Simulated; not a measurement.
# CuAlGeH3F at 2 levels of theory: results, times and hardware

CuAlGeH3F has 7 atoms, and is taken here as neutral and with spin multiplicity 1. A run at the r²SCAN-D4/def2-SVP level (110 basis functions) finished in 2.6 s, on 2 threads of an Intel Xeon Platinum 8488C (Sapphire Rapids). Every run below took under ten seconds.

Neighbour distances include: Al–Ge 2.38 Å, Cu–Al 2.49 Å, Cu–F 1.98 Å, Al–F 1.72 Å. Single points, computed with an electronic-structure code. Hardware for each run: 2 threads of an Intel Xeon Platinum 8488C (Sapphire Rapids).

| Method | Basis | Energy (hartree) | HOMO–LUMO gap (eV) | Wall time | Notes |
| --- | --- | --- | --- | --- | --- |
| r²SCAN-D4 | def2-SVP (110 functions) | −4060.88193 | 2.67 | 2.6 s | no search from other starts |
| HF | STO-3G (53 functions) | −4010.75557 | – | 2.6 s |  |

No ratio is drawn from the two times, since the runs differ in settings.

The r²SCAN-D4/def2-SVP run was launched with `dft run input.yaml --threads 2 --pin off --max-ram 4350MiB --events-out events.jsonl --progress --plain --runs-dir runs`.

Times are wall-clock times, each measured once on a shared host, where other jobs can slow it. The program was a development build of December 2026, and later builds may differ in speed. Unless noted, its times include a search for a lower state from other starts. Results belong to these settings; their convergence is not shown here.
